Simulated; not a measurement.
As2Te2Se at 6 levels of theory: results, times and hardware

The system is a crystal of composition As2Te2Se. A run at the HSE06 level (5 atoms, 4×4×4 k mesh) needed 78 s, on one NVIDIA H100 GPU and 2 threads of an AMD EPYC 7R13 (Zen 3).

Cell: 5 atoms, space group R-3m, edges of 10.073 Å, angles of 22.6°, 26.58 Å³ per atom. Single points with forces, stress and bands on a path, run with an electronic-structure code. Settings: no spin polarisation.

Method  Basis        k mesh  Gap (eV)  Pressure (GPa)  Largest force (eV/Å)  Wall time  Hardware                                            Notes
PBE     PAW, 420 eV  8×8×8   0.48      1.8             0.169                 12 s       2 threads, AMD EPYC 7R13 (Zen 3)                    also fields on a grid
r²SCAN  PAW, 500 eV  8×8×8   0.65      0.9             0.028                 16 s       2 threads, AMD EPYC 7R13 (Zen 3)
HSE06   PAW, 420 eV  4×4×4   0.86      −0.6            0.280                 78 s       1 × NVIDIA H100 + 2 threads, AMD EPYC 7R13 (Zen 3)
PBE0    PAW, 420 eV  4×4×4   1.40      −0.6            0.317                 78 s       1 × NVIDIA H100 + 2 threads, AMD EPYC 7R13 (Zen 3)

No ratio to PBE is drawn for r²SCAN, HSE06 or PBE0, since the runs differ in hardware or settings.

Starting cell: 5 atoms, space group R-3m, edges of 9.720 Å, angles of 23.4°, 25.50 Å³ per atom. Relaxations of cell and atoms, computed with an electronic-structure code. Settings: an 8×8×8 k mesh; no spin polarisation. Hardware for each run: 2 threads of an AMD EPYC 7R13 (Zen 3).

Method        Basis        Relaxed volume (Å³/atom)  Gap (eV)  Wall time  Notes
PBE-D4        PAW, 420 eV  25.52                     0.24      27 s       also fields on a grid
r²SCAN+rVV10  PAW, 500 eV  26.58                     0.63      2.4 min

No ratio is drawn from the two times, since the runs differ in settings.

The r²SCAN+rVV10 run was launched with:
    dft run input.yaml --threads 2 --pin off --max-ram 18432MiB --backend cpu --events-out ev --progress --plain --runs-dir out

Each time is the wall time of a single run on a shared host, where other jobs can slow it. Other jobs may have used the GPU too. The program was a development build of December 2026, and later builds may differ in speed. Gaps are read on the k mesh, which can miss the band edges. Results belong to these settings; their convergence is not shown here.
